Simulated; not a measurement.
# Ga2NH3ClF: results and run times by method

Ga2NH3ClF has 8 atoms, and is taken here as neutral and with spin multiplicity 1. A run at the r²SCAN-D4/def2-SVP level (125 basis functions) finished in 1.3 s, on 2 threads of an Intel Xeon 6975P-C (Granite Rapids).

Neighbour distances: Ga–Cl 2.20 Å, Ga–F 1.94 Å, N–H 1.01 to 1.02 Å. No bond of normal length joins GaCl, GaF and NH3, which come within 2.38 Å. Single points, run with an electronic-structure code. Each run used 2 threads of an Intel Xeon 6975P-C (Granite Rapids).
- r²SCAN-D4 (def2-SVP, 125 functions; no search from other starts): 1.3 s; energy −4465.56720 hartree, HOMO–LUMO gap 3.64 eV
- HF (STO-3G, 58 functions): 1.9 s; energy −4409.82564 hartree

No ratio is drawn from the two times, since the runs differ in settings.

The r²SCAN-D4/def2-SVP run was launched with `dft run input.yaml --threads 2 --pin off --max-ram 4350MiB --events-out events.jsonl --progress --plain --runs-dir runs`.

Each time is the wall time of a single run on a host shared with other jobs, which makes it rough. The times of the program are those of a development build of December 2026. Unless noted, its times include a search for a lower state from other starts. Results belong to these settings; their convergence is not shown here.
